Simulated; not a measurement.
# How long does B3LYP take for GaH4ClF2?

GaH4ClF2 has 8 atoms, and is taken here as neutral and with spin multiplicity 1. A geometry optimisation at the B3LYP-D4/def2-SVP level (98 basis functions) finished in 19 s, on 2 threads of an AMD EPYC 9R14 (Zen 4). Every run below took under a minute.

Neighbour distances at the start: Ga–Cl 2.23 Å, Ga–H 1.56 Å, F–H 0.91 Å. No bond of normal length joins GaH2Cl, HF and HF, which come within 2.17 Å. Geometry optimisation, computed with an electronic-structure code. Settings: def2-SVP (98 functions). B3LYP-D4 took 19 s on 2 threads of an AMD EPYC 9R14 (Zen 4). Result: energy −2586.74026 hartree, dipole 0.76 D.

Another geometry was used too. Neighbour distances include: Ga–Cl 2.23 Å, Ga–F 2.05 Å, Ga–H 1.55 Å, Cl–H 1.60 Å. No bond of normal length joins GaH4ClF and F, which come within 1.14 Å. The geometry need not be a minimum. Single point with forces, run with an electronic-structure code. Settings: def2-SVP (98 functions); no search from other starts. PBE0-D4 took 48 s on 4 threads of an Intel Xeon at 2.5 GHz. Result: energy −2586.07397 hartree.

The B3LYP-D4 run was launched with `dft run input.yaml --threads 2 --pin off --max-ram 3072MiB --backend cpu --events-out ev --progress --plain --runs-dir out`.

Times are wall-clock times, each measured once on a shared host, where other jobs can slow it. The times of the program are those of a development build of December 2026. Unless noted, its times include a search for a lower state from other starts. Results belong to these settings; their convergence is not shown here.
